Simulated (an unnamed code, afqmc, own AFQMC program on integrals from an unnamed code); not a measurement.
# Timings for MgBr: PBE, CCSDT(Q) and more

MgBr has 2 atoms, and is taken here with a charge of −1 and with spin multiplicity 3, which need not be its ground state. A run at the CCSDT(Q)/aug-cc-pVDZ level (63 basis functions) needed 68 s in the unnamed code, on 1 thread of an Arm Neoverse V1.

Neighbour distances: Mg–Br 2.47 Å. The geometry need not be a minimum. Single points, run with the unnamed code. Settings: aug-cc-pVDZ (63 functions); unrestricted.

| Method | Energy (hartree) | Correlation energy (hartree) | Wall time | Hardware | Notes |
| --- | --- | --- | --- | --- | --- |
| PBE | −2773.74988 | – | 14 s | 1 thread, Arm Neoverse V1 |  |
| revPBE | −2773.99669 | – | 14 s | 1 thread, Arm Neoverse V1 |  |
| r²SCAN | −2774.22248 | – | 20 s | 1 thread, Intel Xeon Platinum 8488C (Sapphire Rapids) |  |
| HF | −2772.06703 | – | 6.0 s | 1 thread, Arm Neoverse V1 |  |
| B3LYP | −2774.30893 | – | 31 s | 1 thread, Arm Neoverse V1 |  |
| ωB97M-V | −2774.09609 | – | 34 s | 1 thread, Intel Xeon Platinum 8488C (Sapphire Rapids) |  |
| ωB97X-V | −2773.97975 | – | 39 s | 1 thread, Arm Neoverse V1 |  |
| B2PLYP | −2773.71277 | – | 47 s | 1 thread, Arm Neoverse V1 | 19 frozen orbitals |
| RPA@PBE | −2772.30092 | −0.25163 | 25 s | 1 thread, Arm Neoverse V1 | 19 frozen orbitals |
| CCSD(T) | −2772.22453 | −0.15750 | 29 s | 1 thread, Arm Neoverse V1 | 19 frozen orbitals; also forces |
| CCSDT(Q) | −2772.22531 | −0.15828 | 68 s | 1 thread, Arm Neoverse V1 | 19 frozen orbitals |

No ratio to PBE is drawn for the higher levels, because of different hardware or settings or searches for a lower state. The highest filled level lies above zero in at least one run, where the extra charge is then held only by the finite basis. CCSDT(Q) lies 0.78 millihartree below CCSD(T).

The geometry is the same as above. Single point, run with afqmc (an in-house AFQMC program). Settings: aug-cc-pVDZ (63 functions); unrestricted; 10 correlated electrons; integrals made beforehand. AFQMC/HF (phaseless, with the HF trial state; statistical error 1.45 millihartree) result: energy −2772.22273 hartree.

The CCSDT(Q) run was launched with `dft run in.yaml --threads 1 --pin off --events-out ev --progress --plain --max-ram 2393MiB`.

Times are wall-clock times, each measured once on a shared host, where other jobs can slow it. The times of the unnamed code are those of a development build of December 2026. Unless noted, its times include a search for a lower state from other starts. The results hold for the settings shown, and need not be converged.
